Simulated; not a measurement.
# The cost of calculations on Ag3H3

Ag3H3 has 6 atoms, and is taken here as neutral and with spin multiplicity 1. A run at the PBE0-D4/def2-TZVPD level (147 basis functions) took 1.7 s, on 4 threads of an Arm Neoverse V1, building on an earlier run.

Neighbour distances: Ag–Ag 2.83 Å, Ag–H 1.66 to 1.87 Å. Single points, computed with an electronic-structure code. Settings: def2-TZVPD (147 functions); no search from other starts; core potential; started from an earlier run. Each run used 4 threads of an Arm Neoverse V1.
- PBE-D4: 1.6 s; energy −442.80674 hartree, HOMO–LUMO gap 0.52 eV
- r²SCAN-D4: 2.9 s; energy −442.91573 hartree, HOMO–LUMO gap 0.66 eV
- PBE0-D4: 1.7 s; energy −442.74204 hartree, HOMO–LUMO gap 1.67 eV

No ratio to PBE-D4 is drawn for r²SCAN-D4 or PBE0-D4, because of a start from an earlier run.

The PBE0-D4 run was launched with `dft run in.yaml --threads 4 --pin off --events-out ev --progress --plain --max-ram 3916MiB`.

Each time is the wall time of a single run on a shared host, where other jobs can slow it. The program was a development build of December 2026, and later builds may differ in speed. Results belong to these settings; their convergence is not shown here.
